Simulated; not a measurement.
# Timings for Rb2KInF6: PBE, HSE06 and more

The system is a crystal of composition Rb2KInF6. A run at the HSE06 level (10 atoms, 4×4×4 k mesh) needed 58 s, on one NVIDIA H100 GPU and 2 threads of an AMD EPYC 7R13 (Zen 3). Every run below took under a minute.

Cell: 10 atoms, space group Fm-3m, edges of 6.450 Å, angles of 60°, 18.97 Å³ per atom. Single points with forces and stress, run with an electronic-structure code. Settings: no spin polarisation.

| Method | Basis | k mesh | Gap (eV) | Pressure (GPa) | Largest force (eV/Å) | Wall time | Hardware | Notes |
| --- | --- | --- | --- | --- | --- | --- | --- | --- |
| PBE | PAW, 420 eV | 6×6×6 | 5.54 | 2.7 | 0.281 | 7.1 s | 2 threads, AMD EPYC 7R13 (Zen 3) | also bands on a path |
| r²SCAN | PAW, 500 eV | 4×4×4 | 6.27 | 0.0 | 0.002 | 4.8 s | 2 threads, Arm Neoverse V2 |  |
| HSE06 | PAW, 420 eV | 4×4×4 | 7.52 | 0.8 | 0.081 | 58 s | 1 × NVIDIA H100 + 2 threads, AMD EPYC 7R13 (Zen 3) | also bands on a path |
| PBE0 | PAW, 420 eV | 4×4×4 | 8.29 | 0.8 | 0.082 | 45 s | 1 × NVIDIA H100 + 2 threads, AMD EPYC 7R13 (Zen 3) | also bands on a path |

No ratio to PBE is drawn for r²SCAN, HSE06 or PBE0, since the runs differ in hardware and settings.

Starting cell: 10 atoms, space group Fm-3m, edges of 6.575 Å, angles of 60°, 20.10 Å³ per atom. Relaxation of cell and atoms, run with an electronic-structure code. Settings: plane waves to 500 eV with PAW; a 4×4×4 k mesh; no spin polarisation. r²SCAN took 17 s on 2 threads of an AMD EPYC 7R13 (Zen 3). Result: relaxed volume 18.97 Å³/atom, gap 6.27 eV.

The r²SCAN (relaxation) run was launched with `dft run input.yaml --threads 2 --pin off --max-ram 20275MiB --backend cpu --events-out ev --progress --plain --runs-dir out`.

Each time is the wall time of a single run on a shared host, where other jobs can slow it. Other jobs may have used the GPU too. The program was a development build of December 2026, and later builds may differ in speed. Gaps are read on the k mesh, which can miss the band edges. The results hold for the settings shown, and need not be converged.
